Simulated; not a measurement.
# C6H7BrO: results and run times by method

C6H7BrO (SMILES C#CC1(Br)CCOC1) has 15 atoms, and is taken here as neutral and with spin multiplicity 1. A run at the CCSD(T)/def2-SVP level (165 basis functions) finished in 3.8 min, on 2 threads of an Intel Xeon at 2.5 GHz (Skylake/Cascade Lake). Every run below took under five minutes.

Neighbour distances: C–Br 2.02 Å, C–O 1.41 to 1.43 Å, C–C 1.21 to 1.54 Å, C–H 1.07 to 1.11 Å. Single points, run with an electronic-structure code. Hardware for each run: 2 threads of an Intel Xeon at 2.5 GHz (Skylake/Cascade Lake).

| Method | Basis | Energy (hartree) | Correlation energy (hartree) | Wall time | Notes |
| --- | --- | --- | --- | --- | --- |
| MP2 | def2-TZVPP (363 functions) | −2880.07177 | −1.48176 | 56 s | 16 frozen orbitals |
| CCSD(T) | def2-SVP (165 functions) | −2879.23645 | −1.30787 | 3.8 min | 16 frozen orbitals |

No cost ratio is given, since the runs differ in settings.

Another geometry was used too. Neighbour distances: C–Br 1.99 Å, C–O 1.41 to 1.42 Å, C–C 1.20 to 1.54 Å, C–H 1.05 to 1.10 Å. Single point, run with an electronic-structure code. Settings: def2-SVP (165 functions); no search from other starts. r²SCAN-D4 took 11 s on 2 threads of an Intel Xeon at 2.5 GHz (Skylake/Cascade Lake). Result: energy −2881.41421 hartree, HOMO–LUMO gap 4.25 eV.

The CCSD(T)/def2-SVP run was launched with `dft run input.yaml --threads 2 --pin off --max-ram 5220MiB --events-out events.jsonl --progress --plain --runs-dir runs`.

Each time is the wall time of a single run on a host shared with other jobs, which makes it rough. The times of the program are those of a development build of December 2026. Unless noted, its times include a search for a lower state from other starts. Results belong to these settings; their convergence is not shown here.
